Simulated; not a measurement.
# What PBEsol and HSE06 cost for Ca7MgO8

The system is a periodic cell of composition Ca7MgO8. A run at the HSE06 level (64 atoms, 1×1×1 k mesh) needed 4.0 min, on 7 threads of an Arm Neoverse V2. Every run below took under five minutes.

Cell: 64 atoms, space group P1, edges of 9.422 Å, angles of 90°, 13.07 Å³ per atom. Single point with forces, populations and analysis of states, computed with an electronic-structure code. Settings: plane waves to 420 eV with PAW; a 1×1×1 k mesh; no spin polarisation. HSE06 took 4.0 min on 7 threads of an Arm Neoverse V2. Result: gap 5.47 eV, largest force 0.114 eV/Å.

Starting cell: 64 atoms, space group P1, edges of 9.402 Å, angles of 90°, 12.99 Å³ per atom. Relaxation of the atoms and part of the cell, run with an electronic-structure code. Further output: populations. Settings: plane waves to 420 eV with PAW; a 1×1×1 shifted k mesh; no spin polarisation; symmetry off. PBEsol took 58 s on 7 threads of an Arm Neoverse V2. Result: relaxed volume 13.07 Å³/atom, gap 4.43 eV.

Times are wall-clock times, each measured once on a shared host, where other jobs can slow it. The program was a development build of December 2026, and later builds may differ in speed. Gaps are read on the k mesh, which can miss the band edges. The results hold for the settings shown, and need not be converged.
